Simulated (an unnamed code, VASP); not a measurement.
# How long does HSE06 take for In4PN3?

The system is a crystal of composition In4PN3. A run at the HSE06 level (8 atoms, 4×2×4 k mesh) needed 1.8 min in the unnamed code, on 4 threads of an Arm Neoverse V2.

Cell: 8 atoms, space group Pmm2, edges of 3.688, 7.445 and 5.165 Å, angles of 90°, 17.73 Å³ per atom. Single points with forces, stress and bands on a path, computed with the unnamed code. Settings: no spin polarisation. Each one ran with 4 threads of an Arm Neoverse V2.

| Method | Basis | k mesh | Gap (eV) | Pressure (GPa) | Largest force (eV/Å) | Wall time | Notes |
| --- | --- | --- | --- | --- | --- | --- | --- |
| PBE | PAW, 420 eV | 8×4×6 | none | 3.1 | 0.070 | 20 s | also fields on a grid |
| r²SCAN | PAW, 500 eV | 8×4×6 | none | 0.0 | 0.016 | 27 s |  |
| HSE06 | PAW, 420 eV | 4×2×4 | none | −0.8 | 0.113 | 1.8 min | also fields on a grid |

No ratio to PBE is drawn for r²SCAN or HSE06, since the runs differ in settings.

Starting cell: 8 atoms, space group Pmm2, edges of 3.723, 7.513 and 5.223 Å, angles of 90°, 18.26 Å³ per atom. Relaxation of cell and atoms, run with VASP 6.6.1. Settings: plane waves to 660 eV with PAW (In_d, N, P); a 6×4×4 k mesh; no spin polarisation; r²SCAN. Result: relaxed volume 17.77 Å³/atom, no gap.

r²SCAN includes a first relaxation with PBE.

The HSE06 run was launched with `dft run input.yaml --threads 4 --pin off --max-ram 6451MiB --backend cpu --events-out ev --progress --plain --runs-dir out`.

Times are wall-clock times, each measured once on a shared host, where other jobs can slow it. The unnamed code was a development build of December 2026, and later builds may differ in speed. The results hold for the settings shown, and need not be converged.
